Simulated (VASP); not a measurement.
# The cost of calculations on RbTiF3

The system is a crystal of composition RbTiF3. A relaxation of cell and atoms at the r²SCAN level (5 atoms, 4×4×4 k mesh) needed 22 min in VASP, with 1 MPI rank on an Intel Xeon Platinum 8259CL (Cascade Lake).

Starting cell: 5 atoms, space group Pm-3m, edges of 4.340 Å, angles of 90°, 16.35 Å³ per atom. Relaxations of cell and atoms, run with VASP 6.6.1. Further output: populations. Settings: a 4×4×4 k mesh; spin-polarised.
- RPBE (plane waves to 600 eV with PAW (F, Rb_sv, Ti_sv)): 2.5 min with 1 MPI rank on an Intel Xeon Platinum 8488C (Sapphire Rapids); relaxed volume 16.57 Å³/atom, no gap, net moment 2.00 μB
- r²SCAN (plane waves to 660 eV with PAW (F, Rb_sv, Ti_sv)): 22 min with 1 MPI rank on an Intel Xeon Platinum 8259CL (Cascade Lake); relaxed volume 15.05 Å³/atom, no gap, net moment 2.00 μB

No cost ratio is given, since the runs differ in hardware and settings. The time of r²SCAN includes a first relaxation with PBE, which took 8.5 min. A busy host probably lengthened the run of RPBE.

Each step of the r²SCAN run was launched with `mpirun -np 1 vasp_std > vasp.out`.

Each time is the wall time of a single run on a host shared with other jobs, which makes it rough. The results hold for the settings shown, and need not be converged.
